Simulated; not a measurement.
# What r²SCAN and CCSD(T) cost for C4H7NO

C4H7NO (SMILES C=CC1OC1N) has 13 atoms, and is taken here as neutral and with spin multiplicity 1. A run at the CCSD(T)/def2-SVP level (119 basis functions) took 7.2 s, on 2 threads of an Intel Xeon 6975P-C (Granite Rapids).

Neighbour distances include: C–O 1.43 to 1.45 Å, C–N 1.40 Å, C–C 1.34 to 1.48 Å, N–H 1.02 Å. Single points, run with an electronic-structure code. Hardware for each run: 2 threads of an Intel Xeon 6975P-C (Granite Rapids).
- MP2 (def2-TZVPP, 284 functions; 6 frozen orbitals): 6.0 s; energy −286.00354 hartree, correlation energy −1.10151 hartree
- CCSD(T) (def2-SVP, 119 functions; 6 frozen orbitals): 7.2 s; energy −285.54558 hartree, correlation energy −0.97218 hartree

No ratio is drawn from the two times, since the runs differ in settings.

Another geometry was used too. Neighbour distances include: C–O 1.40 to 1.41 Å, C–N 1.41 Å, C–C 1.32 to 1.47 Å, N–H 1.01 Å. Single point, computed with an electronic-structure code. Settings: def2-SVP (119 functions); no search from other starts. r²SCAN-D4 took 0.98 s on 2 threads of an Intel Xeon 6975P-C (Granite Rapids). Result: energy −286.16978 hartree, HOMO–LUMO gap 5.09 eV.

The CCSD(T)/def2-SVP run was launched with `dft run input.yaml --threads 2 --pin off --max-ram 5220MiB --events-out events.jsonl --progress --plain --runs-dir runs`.

Each time is the wall time of a single run on a host shared with other jobs, which makes it rough. The times of the program are those of a development build of December 2026. Unless noted, its times include a search for a lower state from other starts. Results belong to these settings; their convergence is not shown here.
